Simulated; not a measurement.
# C2H4Al2 at 2 levels of theory: results, times and hardware

C2H4Al2 (SMILES [CH]1=[CH][AlH][AlH]1) has 8 atoms, and is taken here as neutral and with spin multiplicity 3, which need not be its ground state. A run at the PBE0/def2-TZVPD level (196 basis functions) finished in 23 s, on 2 threads of an Intel Xeon at 2.5 GHz (Skylake/Cascade Lake). Every run below took under a minute.

Neighbour distances include: Al–Al 2.52 Å, Al–C 1.97 Å, C–C 1.37 Å, Al–H 1.60 Å. Single point, run with an electronic-structure code. Settings: def2-TZVPD (196 functions); unrestricted. PBE0 took 23 s on 2 threads of an Intel Xeon at 2.5 GHz (Skylake/Cascade Lake). Result: energy −563.04313 hartree.

Another geometry was used too. Neighbour distances include: Al–Al 2.49 Å, Al–C 2.03 Å, C–C 1.35 Å, Al–H 1.60 Å. Single point, run with an electronic-structure code. Settings: def2-SVP (84 functions); unrestricted; no search from other starts. r²SCAN-D4 took 5.1 s on 2 threads of an Intel Xeon at 2.5 GHz (Skylake/Cascade Lake). Result: energy −563.00965 hartree.

The PBE0/def2-TZVPD run was launched with `dft run input.yaml --threads 2 --pin off --max-ram 4350MiB --events-out events.jsonl --progress --plain --runs-dir runs`.

Times are wall-clock times, each measured once on a shared host, where other jobs can slow it. The times of the program are those of a development build of December 2026. Unless noted, its times include a search for a lower state from other starts. Results belong to these settings; their convergence is not shown here.
